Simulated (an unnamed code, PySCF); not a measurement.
# How long does CCSD(T) take for C4H4BClO?

C4H4BClO (SMILES Bc1occc1Cl) has 11 atoms, and is taken here as neutral and with spin multiplicity 1. A run at the CCSD(T)/def2-SVP level (122 basis functions) finished in 26 s in the unnamed code, on 2 threads of an Arm Neoverse V2.

Neighbour distances include: C–Cl 1.70 Å, C–O 1.32 to 1.38 Å, C–C 1.37 to 1.41 Å, B–C 1.51 Å. NMR calculations, run with PySCF 2.14.0 (with in-house routines). Settings: pcSseg-1 (146 functions); density fitting. Each one ran with 1 thread of an Arm Neoverse V1.

| Method | Mean C shielding (ppm) | Mean H shielding (ppm) | HOMO–LUMO gap (eV) |
| --- | --- | --- | --- |
| BP86 | 31.7 | 24.47 | 3.45 |
| PBE | 32.1 | 24.38 | 3.43 |
| B97-2 | 37.2 | 24.61 | 5.00 |
| mPW1PW91 | 33.7 | 24.46 | 5.26 |
| ωB97X-D | 34.4 | 24.52 | 8.75 |

Neighbour distances include: C–Cl 1.70 Å, C–O 1.32 to 1.38 Å, C–C 1.37 to 1.41 Å, B–C 1.51 Å. Single points, computed with the unnamed code. Each one ran with 2 threads of an Arm Neoverse V2.

| Method | Basis | Energy (hartree) | Correlation energy (hartree) | Wall time | Notes |
| --- | --- | --- | --- | --- | --- |
| MP2 | def2-TZVPP (284 functions) | −714.05500 | −1.14473 | 13 s | 11 frozen orbitals |
| CCSD(T) | def2-SVP (122 functions) | −713.45824 | −0.99420 | 26 s | 11 frozen orbitals |

No ratio is drawn from the two times, since the runs differ in settings.

Another geometry was used too. Neighbour distances include: C–Cl 1.70 Å, C–O 1.33 to 1.37 Å, C–C 1.37 to 1.41 Å, B–C 1.52 Å. Single point, computed with the unnamed code. Settings: def2-SVP (122 functions); no search from other starts. r²SCAN-D4 took 2.6 s on 2 threads of an Arm Neoverse V2. Result: energy −714.55963 hartree, HOMO–LUMO gap 3.76 eV.

The CCSD(T)/def2-SVP run was launched with `dft run input.yaml --threads 2 --pin off --max-ram 5220MiB --events-out events.jsonl --progress --plain --runs-dir runs`.

Times are wall-clock times, each measured once on a host shared with other jobs, which makes it rough. The times of the unnamed code are those of a development build of December 2026. Unless noted, its times include a search for a lower state from other starts. The results hold for the settings shown, and need not be converged.
